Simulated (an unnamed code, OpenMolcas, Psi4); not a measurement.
# How long does CCSD(T) take for Ge2SiH8?

Ge2SiH8 has 11 atoms, and is taken here with a charge of +1 and with spin multiplicity 2. A run at the CCSD(T)/cc-pVDZ level (112 basis functions) finished in 4.5 min in the unnamed code, on 1 thread of an Arm Neoverse V1.

Neighbour distances: Ge–Si 2.38 Å, Ge–H 1.54 Å, Si–H 1.49 Å. Single points, computed with the unnamed code. Settings: cc-pVDZ (112 functions); unrestricted. Each one ran with 1 thread of an Arm Neoverse V1.

| Method | Energy (hartree) | Correlation energy (hartree) | Wall time | Notes |
| --- | --- | --- | --- | --- |
| PBE | −4447.07531 | – | 36 s |  |
| revPBE | −4447.49737 | – | 35 s |  |
| r²SCAN | −4447.82124 | – | 84 s |  |
| HF | −4443.90609 | – | 20 s |  |
| B3LYP | −4447.99171 | – | 41 s |  |
| PBE0 | −4447.22190 | – | 46 s |  |
| MP2 | −4444.23436 | −0.32827 | 19 s | 23 frozen orbitals |
| CCSD(T) | −4444.31613 | −0.41003 | 4.5 min | 23 frozen orbitals |

No ratio to PBE is drawn for the higher levels, because of different settings or searches for a lower state. MP2 gives 80 % of the correlation energy of CCSD(T).

The geometry is the same as above. Single points, computed with Psi4 1.11. Settings: cc-pVDZ (112 functions); unrestricted. Each one ran with 1 thread of an Intel Xeon Platinum 8259CL (Cascade Lake).

| Method | Energy (hartree) | Correlation energy (hartree) | Notes |
| --- | --- | --- | --- |
| DSD-PBEP86 | −4445.72162 | – | 23 frozen orbitals; density fitting for correlation |
| MP3 | −4444.20577 | −0.38406 | 23 frozen orbitals |

The geometry is the same as above. Single points, computed with OpenMolcas 26.06. Settings: cc-pVDZ (112 functions); unrestricted. Each run used 1 thread of an Intel Xeon 6975P-C (Granite Rapids).

| Method | Energy (hartree) |
| --- | --- |
| PBE | −4447.07531 |
| r²SCAN | −4447.82105 |
| HF | −4443.90609 |
| PBE0 | −4447.22189 |

The CCSD(T) run was launched with `dft run job.yaml --threads 1 --pin off --max-ram 3480MiB --events-out events.jsonl --progress --plain --runs-dir runs`.

Times are wall-clock times, each measured once on a shared host, where other jobs can slow it. The unnamed code was a development build of December 2026, and later builds may differ in speed. Unless noted, its times include a search for a lower state from other starts. The results hold for the settings shown, and need not be converged.
